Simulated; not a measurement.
# How long does r²SCAN take for CHBrLiSi?

CHBrLiSi (SMILES Br[Si+]1[Li-][CH]1) has 5 atoms, and is taken here as neutral and with spin multiplicity 2. A run at the r²SCAN-D4/def2-SVP level (78 basis functions) needed 2.7 s, on 2 threads of an Intel Xeon at 2.7 GHz. Every run below took under ten seconds.

Neighbour distances include: Si–Br 2.38 Å, Si–C 1.78 Å, Li–Si 2.70 Å, Li–C 1.93 Å. Single points, computed with an electronic-structure code. Settings: unrestricted. Each run used 2 threads of an Intel Xeon at 2.7 GHz.

| Method | Basis | Energy (hartree) | Wall time | Notes |
| --- | --- | --- | --- | --- |
| r²SCAN-D4 | def2-SVP (78 functions) | −2909.32051 | 2.7 s | no search from other starts |
| HF | STO-3G (38 functions) | −2875.51250 | 0.87 s |  |

No ratio is drawn from the two times, since the runs differ in settings. ⟨S²⟩ of the unrestricted determinant reaches 0.96, against 0.75 for a pure spin state.

The r²SCAN-D4/def2-SVP run was launched with `dft run input.yaml --threads 2 --pin off --max-ram 4350MiB --events-out events.jsonl --progress --plain --runs-dir runs`.

Times are wall-clock times, each measured once on a shared host, where other jobs can slow it. The program was a development build of December 2026, and later builds may differ in speed. Unless noted, its times include a search for a lower state from other starts. The results hold for the settings shown, and need not be converged.
